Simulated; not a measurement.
# Timings for SiPH4F: HF and r²SCAN

SiPH4F has 7 atoms, and is taken here as neutral and with spin multiplicity 1. A run at the r²SCAN-D4/def2-SVP level (70 basis functions) finished in 1.4 s, on 1 thread of an Intel Xeon 6975P-C (Granite Rapids). Every run below took under ten seconds.

Neighbour distances: Si–F 1.64 Å, P–H 1.38 to 1.39 Å, Si–H 1.48 Å. No bond of normal length joins SiHF and PH3, which come within 2.72 Å. Single points, run with an electronic-structure code. Each run used 1 thread of an Intel Xeon 6975P-C (Granite Rapids).
- r²SCAN-D4 (def2-SVP, 70 functions; no search from other starts): 1.4 s; energy −732.67897 hartree, HOMO–LUMO gap 2.80 eV
- HF (STO-3G, 27 functions): 0.10 s; energy −722.80301 hartree

No cost ratio is given, since the runs differ in settings.

The r²SCAN-D4/def2-SVP run was launched with `dft run input.yaml --threads 1 --pin off --max-ram 2610MiB --events-out events.jsonl --progress --plain --runs-dir runs`.

Each time is the wall time of a single run on a host shared with other jobs, which makes it rough. The program was a development build of December 2026, and later builds may differ in speed. Unless noted, its times include a search for a lower state from other starts. The results hold for the settings shown, and need not be converged.
